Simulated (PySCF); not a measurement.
# How long does B3LYP take for C7H11N3?

C7H11N3 (SMILES C=Cc1cnn(CCC)n1) has 21 atoms, and is taken here as neutral and with spin multiplicity 1. An NMR calculation at the B3LYP/pcSseg-1 level (225 basis functions) took 35 s in PySCF, on 1 thread of an Arm Neoverse V2.

Neighbour distances: N–N 1.31 to 1.32 Å, C–N 1.33 to 1.45 Å, C–C 1.34 to 1.52 Å, C–H 1.09 to 1.10 Å. NMR calculations, run with PySCF 2.14.0 (with in-house routines). Settings: pcSseg-1 (225 functions); density fitting. Each one ran with 1 thread of an Arm Neoverse V2.
- B3LYP: 35 s; mean C shielding 87.1 ppm, mean H shielding 27.77 ppm, HOMO–LUMO gap 5.50 eV
- PBE0 (continuum solvent, benzene): 37 s; mean C shielding 92.9 ppm, mean H shielding 27.55 ppm, HOMO–LUMO gap 5.90 eV

No ratio is drawn from the two times, since the runs differ in settings.

Times are wall-clock times, each measured once on a shared host, where other jobs can slow it. The results hold for the settings shown, and need not be converged.
